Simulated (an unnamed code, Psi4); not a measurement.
What PBE and CCSD(T) cost for C3H8S2

C3H8S2 (SMILES SCCCS) has 13 atoms, and is taken here as neutral and with spin multiplicity 3, which need not be its ground state. A run at the CCSD(T)/cc-pVDZ level (118 basis functions) took 2.2 min in the unnamed code, on 1 thread of an AMD EPYC 9R45 (Zen 5).

Neighbour distances: C–S 1.81 Å, C–C 1.52 Å, S–H 1.34 Å, C–H 1.09 to 1.10 Å. Single points, computed with the unnamed code. Settings: unrestricted. Hardware for each run: 1 thread of an AMD EPYC 9R45 (Zen 5).

Method   Basis                    Energy (hartree)  Correlation energy (hartree)  Wall time  Notes
PBE      cc-pVDZ (118 functions)  −914.81820        –                             15 s
revPBE   cc-pVDZ (118 functions)  −915.14945        –                             16 s
r²SCAN   cc-pVDZ (118 functions)  −915.19840        –                             41 s
HF       cc-pVDZ (118 functions)  −913.13494        –                             16 s
B3LYP    6-31G* (99 functions)    −915.31157        –                             18 s
PBE0     cc-pVDZ (118 functions)  −914.90111        –                             16 s
MP2      cc-pVDZ (118 functions)  −913.82149        −0.68654                      14 s       13 frozen orbitals
CCSD(T)  cc-pVDZ (118 functions)  −913.91870        −0.78376                      2.2 min    13 frozen orbitals

No ratio to PBE/cc-pVDZ is drawn for the higher levels, because of different settings or searches for a lower state. MP2/cc-pVDZ gives 88 % of the correlation energy of CCSD(T)/cc-pVDZ.

The geometry is the same as above. Single points, run with Psi4 1.11. Settings: cc-pVDZ (118 functions); unrestricted. Hardware for each run: 1 thread of an Intel Xeon 6975P-C (Granite Rapids).

Method      Energy (hartree)  Correlation energy (hartree)  Notes
DSD-PBEP86  −914.38163        –                             13 frozen orbitals; density fitting for correlation
MP3         −913.86671        −0.82085                      13 frozen orbitals

The CCSD(T)/cc-pVDZ run was launched with:
    dft run run.yaml --threads 1 --pin off --max-ram 3480MiB --events-out events.jsonl --progress --plain --runs-dir runs

Times are wall-clock times, each measured once on a shared host, where other jobs can slow it. The times of the unnamed code are those of a development build of December 2026. Unless noted, its times include a search for a lower state from other starts. Results belong to these settings; their convergence is not shown here.
